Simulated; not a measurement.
# C5H9N3: results and run times by method

C5H9N3 (SMILES CC(C)c1c[nH]nn1) has 17 atoms, and is taken here as neutral and with spin multiplicity 1. A run at the CCSD(T)/def2-SVP level (157 basis functions) took 2.2 min, on 2 threads of an Arm Neoverse V1. Every run below took under five minutes.

Neighbour distances include: N–N 1.29 to 1.33 Å, C–N 1.35 to 1.36 Å, C–C 1.38 to 1.53 Å, N–H 1.01 Å. Single points, run with an electronic-structure code. Each one ran with 2 threads of an Arm Neoverse V1.

| Method | Basis | Energy (hartree) | Correlation energy (hartree) | Wall time | Notes |
| --- | --- | --- | --- | --- | --- |
| MP2 | def2-TZVPP (374 functions) | −359.46365 | −1.45008 | 30 s | 8 frozen orbitals |
| CCSD(T) | def2-SVP (157 functions) | −358.89929 | −1.28891 | 2.2 min | 8 frozen orbitals |

No ratio is drawn from the two times, since the runs differ in settings.

Another geometry was used too. Neighbour distances include: N–N 1.28 to 1.33 Å, C–N 1.35 Å, C–C 1.38 to 1.53 Å, N–H 1.01 Å. Single point, computed with an electronic-structure code. Settings: def2-SVP (157 functions); no search from other starts. r²SCAN-D4 took 5.1 s on 2 threads of an Arm Neoverse V1. Result: energy −359.70084 hartree, HOMO–LUMO gap 5.30 eV.

The CCSD(T)/def2-SVP run was launched with `dft run input.yaml --threads 2 --pin off --max-ram 5220MiB --events-out events.jsonl --progress --plain --runs-dir runs`.

Each time is the wall time of a single run on a host shared with other jobs, which makes it rough. The program was a development build of December 2026, and later builds may differ in speed. Unless noted, its times include a search for a lower state from other starts. Results belong to these settings; their convergence is not shown here.
